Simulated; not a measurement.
# What PBE and r²SCAN cost for LaAs

The system is a crystal of composition LaAs. A relaxation at fixed volume at the r²SCAN level (2 atoms, 10×10×10 k mesh) took 38 s, on 2 threads of an Arm Neoverse V2. Every run below took under a minute.

Starting cell: 2 atoms, space group P-6m2, edges of 4.051, 4.051 and 3.953 Å, angles of 90°, 90° and 120°, 28.08 Å³ per atom. Relaxation of cell and atoms, run with an electronic-structure code. Settings: plane waves to 420 eV with PAW; a 6×6×6 k mesh; no spin polarisation. PBE took 6.0 s on 2 threads of an Arm Neoverse V2. Result: relaxed volume 30.16 Å³/atom, gap 0.02 eV.

Starting cell: 2 atoms, space group P-6m2, edges of 4.202, 4.202 and 3.851 Å, angles of 90°, 90° and 120°, 29.44 Å³ per atom. Relaxation at fixed volume, computed with an electronic-structure code. Settings: plane waves to 500 eV with PAW; a 10×10×10 k mesh; no spin polarisation. r²SCAN took 38 s on 2 threads of an Arm Neoverse V2. Result: gap 0.11 eV.

The r²SCAN run was launched with `dft run input.yaml --threads 2 --pin off --max-ram 2662MiB --backend cpu --events-out ev --progress --plain --runs-dir out`.

Times are wall-clock times, each measured once on a shared host, where other jobs can slow it. The program was a development build of December 2026, and later builds may differ in speed. Gaps are read on the k mesh, which can miss the band edges. Results belong to these settings; their convergence is not shown here.
